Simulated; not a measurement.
# C3H6FeN3O3: results and run times by method

C3H6FeN3O3 has 16 atoms, and is taken here as neutral and with spin multiplicity 2. A run at the r²SCAN-D4/def2-TZVPD level (444 basis functions) took 67 s, on 4 threads of an Intel Xeon 6975P-C (Granite Rapids), building on an earlier run. Every run below took under five minutes.

Neighbour distances: Fe–O 2.07 to 2.11 Å, Fe–C 1.91 to 1.96 Å, C–N 1.17 Å, O–H 0.96 to 0.97 Å. Single points, computed with an electronic-structure code. Settings: def2-TZVPD (444 functions); unrestricted; no search from other starts. Each run used 4 threads of an Intel Xeon 6975P-C (Granite Rapids).
- PBE-D4: 40 s; energy −1771.01165 hartree
- r²SCAN-D4 (started from an earlier run): 67 s; energy −1771.51332 hartree

No ratio is drawn from the two times, since the runs differ in settings. ⟨S²⟩ of the unrestricted determinant reaches 0.95, against 0.75 for a pure spin state.

The r²SCAN-D4 run was launched with `dft run in.yaml --threads 4 --pin off --events-out ev --progress --plain --max-ram 8704MiB`.

Times are wall-clock times, each measured once on a host shared with other jobs, which makes it rough. The program was a development build of December 2026, and later builds may differ in speed. The results hold for the settings shown, and need not be converged.
